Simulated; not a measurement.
# The cost of calculations on CH5GeS

CH5GeS has 8 atoms, and is taken here with a charge of +1 and with spin multiplicity 1. A run at the CCSD(T)/cc-pVDZ level (84 basis functions) finished in 20 s, on 1 thread of an Arm Neoverse V1. Every run below took under five minutes.

Neighbour distances include: Ge–S 2.23 Å, Ge–C 1.97 Å, Ge–H 1.55 Å, S–H 1.34 Å. Single points, run with an electronic-structure code. Settings: cc-pVDZ (84 functions). Each run used 1 thread of an Arm Neoverse V1.

| Method | Energy (hartree) | Correlation energy (hartree) | HOMO–LUMO gap (eV) | Wall time | Notes |
| --- | --- | --- | --- | --- | --- |
| PBE | −2515.44064 | – | 2.04 | 8.1 s |  |
| SVWN5 | −2511.06469 | – | 2.01 | 5.4 s |  |
| r²SCAN | −2515.91933 | – | 2.29 | 16 s |  |
| HF | −2513.36823 | – | 9.33 | 3.9 s |  |
| B3LYP | −2516.05065 | – | 3.38 | 9.3 s |  |
| PBE0 | −2515.53280 | – | 3.81 | 11 s |  |
| ωB97M-V | −2515.80927 | – | 7.83 | 80 s |  |
| B2PLYP | −2515.38215 | – | – | 15 s | 15 frozen orbitals |
| MP2 | −2513.75035 | −0.38212 | – | 4.8 s | 15 frozen orbitals |
| CCSD(T) | −2513.81302 | −0.44480 | – | 20 s | 15 frozen orbitals |

At the same numerical settings on the same kind of machine, ωB97M-V took about 9.8 times as long as PBE, B2PLYP about 1.9 times and MP2 about 0.59 times. A ratio under one can come from fewer iterations or a quieter host. No ratio to PBE is drawn for CCSD(T), since the runs differ in settings. MP2 gives 86 % of the correlation energy of CCSD(T).

The CCSD(T) run was launched with `dft run input.yaml --threads 1 --pin off --max-ram 2610MiB --events-out events.jsonl --progress --plain --runs-dir runs`.

Times are wall-clock times, each measured once on a host shared with other jobs, which makes it rough. The program was a development build of December 2026, and later builds may differ in speed. Unless noted, its times include a search for a lower state from other starts. Results belong to these settings; their convergence is not shown here.
